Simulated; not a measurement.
# BGeNH3F at 11 levels of theory: results, times and hardware

BGeNH3F (SMILES F[B]1[NH][GeH2]1) has 7 atoms, and is taken here as neutral and with spin multiplicity 1. A run at the CCSD(T)/def2-TZVPP level (183 basis functions) took 80 s, on 2 threads of an Arm Neoverse V1. Every run below took under five minutes.

Neighbour distances include: Ge–N 1.92 Å, B–Ge 2.00 Å, B–F 1.32 Å, B–N 1.36 Å. Single points, run with an electronic-structure code. Hardware for each run: 2 threads of an Arm Neoverse V1.

| Method | Basis | Energy (hartree) | Correlation energy (hartree) | HOMO–LUMO gap (eV) | Dipole (D) | Wall time | Notes |
| --- | --- | --- | --- | --- | --- | --- | --- |
| LDA | def2-TZVPP (183 functions) | −2253.85569 | – | 4.73 | – | 1.2 s |  |
| revPBE-D4 | def2-TZVPP (183 functions) | −2258.17339 | – | 4.81 | – | 2.0 s |  |
| B97M-V | def2-TZVPP (183 functions) | −2257.95889 | – | 5.23 | – | 8.5 s |  |
| r²SCAN-D4 | def2-TZVPP (183 functions) | −2258.28331 | – | 5.28 | 1.45 | 4.7 s | also forces |
| HSE06-D4 | def2-TZVPP (183 functions) | −2257.91759 | – | 5.94 | – | 3.4 s |  |
| PBE0-D4 | def2-TZVPP (183 functions) | −2257.92574 | – | 6.71 | – | 3.1 s |  |
| r²SCANh-D4 | def2-TZVPP (183 functions) | −2258.26551 | – | 5.97 | – | 5.5 s |  |
| PBE-QIDH | def2-TZVPP (183 functions) | −2257.56914 | – | – | – | 5.5 s | 12 frozen orbitals |
| MP2 | def2-QZVPP (350 functions) | −2256.97073 | −1.11372 | – | – | 19 s | 12 frozen orbitals |
| RPA@PBE | def2-TZVPP (183 functions) | −2256.81391 | −1.06901 | – | – | 4.6 s | 17 frozen orbitals |
| CCSD(T) | def2-TZVPP (183 functions) | −2256.65674 | −0.84986 | – | – | 80 s | 12 frozen orbitals |

With matching settings and hardware, PBE-QIDH/def2-TZVPP took about 4.4 times as long as LDA/def2-TZVPP, RPA@PBE/def2-TZVPP about 3.6 times and CCSD(T)/def2-TZVPP about 64 times. No ratio to LDA/def2-TZVPP is drawn for r²SCAN-D4/def2-TZVPP or MP2/def2-QZVPP, since the runs differ in settings.

The CCSD(T)/def2-TZVPP run was launched with `dft run in.yaml --threads 2 --pin off --events-out ev --progress --plain --max-ram 4352MiB`.

Times are wall-clock times, each measured once on a host shared with other jobs, which makes it rough. The times of the program are those of a development build of December 2026. Unless noted, its times include a search for a lower state from other starts. The results hold for the settings shown, and need not be converged.
